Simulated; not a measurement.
# The cost of calculations on CH4BNO

CH4BNO has 8 atoms, and is taken here with a charge of +1 and with spin multiplicity 2. A run at the MP2/def2-QZVPP level (348 basis functions) took 47 s, on 2 threads of an Arm Neoverse V2. Every run below took under a minute.

Neighbour distances include: C–O 1.40 Å, C–N 1.45 Å, B–N 1.35 Å, B–C 1.55 Å. Single points, computed with an electronic-structure code. Settings: unrestricted. Each one ran with 2 threads of an Arm Neoverse V2.

| Method | Basis | Energy (hartree) | Correlation energy (hartree) | Wall time | Notes |
| --- | --- | --- | --- | --- | --- |
| PBE-D4 | def2-TZVPP (180 functions) | −194.79525 | – | 4.0 s |  |
| r²SCAN-D4 | def2-TZVPP (180 functions) | −194.91561 | – | 9.5 s |  |
| B3LYP-D4 | def2-TZVPP (180 functions) | −195.03137 | – | 5.5 s |  |
| PBE0-D4 | def2-TZVPP (180 functions) | −194.79655 | – | 5.5 s |  |
| ωB97M-V | def2-TZVPP (180 functions) | −194.94439 | – | 30 s |  |
| B2PLYP | def2-TZVPP (180 functions) | −194.86397 | – | 11 s | 4 frozen orbitals |
| MP2 | def2-TZVPP (180 functions) | −194.56370 | −0.67328 | 7.0 s | 4 frozen orbitals |
| MP2 | def2-QZVPP (348 functions) | −194.62101 | −0.72149 | 47 s | 4 frozen orbitals |

No ratio to PBE-D4/def2-TZVPP is drawn for the higher levels, because of different settings or searches for a lower state.

The MP2/def2-QZVPP run was launched with `dft run in.yaml --threads 2 --pin off --events-out ev --progress --plain --max-ram 4352MiB`.

Each time is the wall time of a single run on a shared host, where other jobs can slow it. The times of the program are those of a development build of December 2026. Unless noted, its times include a search for a lower state from other starts. Results belong to these settings; their convergence is not shown here.
